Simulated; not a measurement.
# How long does CCSD(T) take for C4H3N?

C4H3N has 8 atoms, and is taken here as neutral and with spin multiplicity 1. A run at the CCSD(T)/def2-TZVPP level (197 basis functions) needed 82 s, on 2 threads of an Intel Xeon Platinum 8259CL (Cascade Lake). Every run below took under five minutes.

Neighbour distances: C–N 1.24 to 1.25 Å, C–C 1.32 to 1.43 Å, C–H 1.08 to 1.11 Å. Single points, computed with an electronic-structure code. Settings: def2-TZVPP (197 functions). Each run used 2 threads of an Intel Xeon Platinum 8259CL (Cascade Lake).
- PBE-D4: 3.3 s; energy −208.60163 hartree
- r²SCAN-D4: 5.0 s; energy −208.72845 hartree
- B3LYP-D4: 4.0 s; energy −208.86240 hartree
- PBE0-D4: 4.2 s; energy −208.60187 hartree, HOMO–LUMO gap 3.86 eV
- ωB97M-V: 11 s; energy −208.76882 hartree
- CCSD(T) (5 frozen orbitals): 82 s; energy −208.39031 hartree, correlation energy −0.86057 hartree

At the same numerical settings on the same kind of machine, r²SCAN-D4 took about 1.5 times as long as PBE-D4, ωB97M-V about 3.3 times and CCSD(T) about 25 times.

The CCSD(T) run was launched with `dft run in.yaml --threads 2 --pin off --events-out ev --progress --plain --max-ram 4352MiB`.

Times are wall-clock times, each measured once on a shared host, where other jobs can slow it. The program was a development build of December 2026, and later builds may differ in speed. Unless noted, its times include a search for a lower state from other starts. Results belong to these settings; their convergence is not shown here.
